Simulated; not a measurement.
# CH6NS at 6 levels of theory: results, times and hardware

CH6NS has 9 atoms, and is taken here with a charge of +1 and with spin multiplicity 1. A run at the CCSD(T)/def2-TZVPP level (188 basis functions) needed 68 s, on 2 threads of an Arm Neoverse N1.

Neighbour distances: C–N 1.29 Å, S–H 1.34 to 1.39 Å, N–H 1.01 to 1.02 Å, C–H 1.10 Å. No bond of normal length joins CH3N and H3S, which come within 2.56 Å. Single points, run with an electronic-structure code. Settings: def2-TZVPP (188 functions). Each run used 2 threads of an Arm Neoverse N1.

| Method | Energy (hartree) | Correlation energy (hartree) | HOMO–LUMO gap (eV) | Wall time | Notes |
| --- | --- | --- | --- | --- | --- |
| PBE-D4 | −494.05625 | – | – | 2.8 s |  |
| r²SCAN-D4 | −494.25926 | – | – | 6.0 s |  |
| B3LYP-D4 | −494.37853 | – | – | 4.1 s |  |
| PBE0-D4 | −494.09321 | – | 5.80 | 4.1 s |  |
| ωB97M-V | −494.26651 | – | – | 12 s |  |
| CCSD(T) | −493.67520 | −0.62909 | – | 68 s | 7 frozen orbitals |

At the same numerical settings on the same kind of machine, r²SCAN-D4 took about 2.1 times as long as PBE-D4, ωB97M-V about 4.3 times and CCSD(T) about 24 times.

The CCSD(T) run was launched with `dft run in.yaml --threads 2 --pin off --events-out ev --progress --plain --max-ram 4352MiB`.

Times are wall-clock times, each measured once on a shared host, where other jobs can slow it. The program was a development build of December 2026, and later builds may differ in speed. Unless noted, its times include a search for a lower state from other starts. Results belong to these settings; their convergence is not shown here.
